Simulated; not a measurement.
# Timings for Au7: PBE, r²SCAN and more

The system is a slab of composition Au7. A relaxation of the atoms at the r²SCAN level (7 atoms, 16×16×1 k mesh) finished in 44 s, on 8 threads of an Arm Neoverse V2.

Starting cell: 7 atoms, edges of 2.884, 2.884 and 29.127 Å, angles of 90°, 90° and 60°. Relaxations of the atoms, computed with an electronic-structure code. Further output: fields on a grid and field gradients. Settings: a 16×16×1 k mesh; no spin polarisation.
- LDA (plane waves to 420 eV with PAW): 26 s on 8 threads of an Arm Neoverse V1; no gap
- PBE (plane waves to 420 eV with PAW): 29 s on 8 threads of an Arm Neoverse V1; no gap
- r²SCAN (plane waves to 500 eV with PAW): 44 s on 8 threads of an Arm Neoverse V2; no gap

No ratio to PBE is drawn for r²SCAN, since the runs differ in hardware and settings.

The r²SCAN run was launched with `dft run input.yaml --threads 8 --pin off --max-ram 20480MiB --backend cpu --events-out ev --progress --plain --runs-dir out`.

Times are wall-clock times, each measured once on a shared host, where other jobs can slow it. The times of the program are those of a development build of December 2026. The results hold for the settings shown, and need not be converged.
